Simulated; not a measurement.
# The cost of calculations on TeS3

The system is a crystal of composition TeS3. A relaxation of cell and atoms at the r²SCAN level (4 atoms, 4×4×4 k mesh) needed 38 s, on 1 thread of an AMD EPYC 7R43 (Zen 3).

Starting cell: 4 atoms, space group Pm-3m, edges of 4.544 Å, angles of 90°, 23.46 Å³ per atom. Relaxations of cell and atoms, computed with an electronic-structure code. Settings: a 4×4×4 k mesh; no spin polarisation.
- PBE (plane waves to 420 eV with PAW): 8.0 s on 1 thread of an Arm Neoverse V2; relaxed volume 18.66 Å³/atom, no gap
- r²SCAN (plane waves to 500 eV with PAW): 38 s on 1 thread of an AMD EPYC 7R43 (Zen 3); relaxed volume 18.75 Å³/atom, no gap

No cost ratio is given, since the runs differ in hardware and settings.

The r²SCAN run was launched with `dft run input.yaml --threads 1 --pin off --max-ram 2560MiB --backend cpu --events-out ev --progress --plain --runs-dir out`.

Times are wall-clock times, each measured once on a shared host, where other jobs can slow it. The times of the program are those of a development build of December 2026. Results belong to these settings; their convergence is not shown here.
